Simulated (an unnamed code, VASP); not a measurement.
# TiW16Se32Cl4: results and run times by method

The system is a slab of composition TiW16Se32Cl4. A run at the HSE06-D3(BJ) level (53 atoms, 1×1×1 k mesh) finished in 3.3 min in the unnamed code, on 8 threads of an Intel Xeon 6975P-C (Granite Rapids).

Cell: 53 atoms, edges of 13.128, 13.128 and 18.840 Å, angles of 90°, 90° and 120°. Single points, run with the unnamed code. Settings: a 1×1×1 k mesh; no spin polarisation.

| Method | Basis | Gap (eV) | Largest force (eV/Å) | Wall time | Hardware | Notes |
| --- | --- | --- | --- | --- | --- | --- |
| PBE | PAW, 420 eV | 0.85 | 0.117 | 3.2 s | 1 × NVIDIA H100 + 4 threads, AMD EPYC 7R13 (Zen 3) | also forces |
| revPBE-D3(BJ) | PAW, 420 eV | 0.83 | 0.143 | 2.7 s | 1 × NVIDIA H100 + 4 threads, AMD EPYC 7R13 (Zen 3) | also forces |
| r²SCAN | PAW, 500 eV | 1.02 | 0.253 | 5.0 s | 1 × NVIDIA H100 + 4 threads, AMD EPYC 7R13 (Zen 3) | also forces |
| HSE06-D3(BJ) | PAW, 420 eV | 1.68 | – | 3.3 min | 8 threads, Intel Xeon 6975P-C (Granite Rapids) |  |
| HSE06-D3(BJ) | PAW, 420 eV | 1.68 | – | 20 s | 1 × NVIDIA H100 + 4 threads, AMD EPYC 7R13 (Zen 3) |  |

No ratio to PBE is drawn for r²SCAN, HSE06-D3(BJ) (CPU) or HSE06-D3(BJ) (GPU), since the runs differ in hardware or settings. The gap is 0.83 eV wider with HSE06-D3(BJ) (CPU) than with PBE.

The cell is the same as above. Single points with forces and stress, run with VASP 6.6.1. Settings: a 1×1×1 k mesh; no spin polarisation.

| Method | Basis | Gap (eV) | Largest force (eV/Å) | Hardware | Notes |
| --- | --- | --- | --- | --- | --- |
| PBE | PAW (Cl, Se, Ti_sv, W_sv), 400 eV | 0.85 | 0.172 | 1 MPI rank, Intel Xeon Platinum 8259CL (Cascade Lake) |  |
| r²SCAN | PAW (Cl, Se, Ti_sv, W_sv), 440 eV | 1.04 | 0.208 | 1 MPI rank, AMD EPYC (Zen 5) |  |
| HSE06-D3(BJ) | PAW (Cl, Se, Ti_sv, W_sv), 400 eV | 1.69 | 0.601 | 1 × NVIDIA H100 + 1 MPI rank, AMD EPYC 7R13 (Zen 3) | PRECFOCK = Fast |

The gap is 0.84 eV wider with HSE06-D3(BJ) than with PBE.

The HSE06-D3(BJ) (unnamed code, CPU) run was launched with `dft run input.yaml --threads 8 --pin off --max-ram 15360MiB --backend cpu --events-out ev --progress --plain --runs-dir out`.

Each time is the wall time of a single run on a host shared with other jobs, which makes it rough. Other jobs may have used the GPU too. The unnamed code was a development build of December 2026, and later builds may differ in speed. Gaps lie between the cell's highest filled and lowest empty level on the k mesh. Results belong to these settings; their convergence is not shown here.
